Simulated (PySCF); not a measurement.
# How long does PBE0 take for C2H2AuN2?

C2H2AuN2 has 7 atoms, and is taken here with a charge of +1 and with spin multiplicity 1. A run at the PBE0 level (98 basis functions) finished in 3.4 s in PySCF, on 2 threads of an Arm Neoverse V2, building on an earlier run. Every run below took under ten seconds.

Neighbour distances: Au–N 1.98 Å, C–N 1.16 Å, C–H 1.09 Å. Single points with forces, computed with PySCF 2.14.0. Settings: Au def2-SVP with ECP60, N def2-SVP, C def2-SVP, H def2-SVP (98 functions); density fitting; started from an earlier run. Hardware for each run: 2 threads of an Arm Neoverse V2.

| Method | Energy (hartree) | HOMO–LUMO gap (eV) | Wall time |
| --- | --- | --- | --- |
| revPBE | −322.28748 | 4.93 | 3.5 s |
| HF | −320.21454 | 13.69 | 1.5 s |
| PBE0 | −322.01610 | 7.17 | 3.4 s |
| TPSSh | −322.21651 | 5.96 | 5.3 s |

No ratio to revPBE is drawn for PBE0 or TPSSh, because of a start from an earlier run.

The PBE0 run was launched with `OMP_NUM_THREADS=2 python run.py`.

Each time is the wall time of a single run on a host shared with other jobs, which makes it rough. Results belong to these settings; their convergence is not shown here.
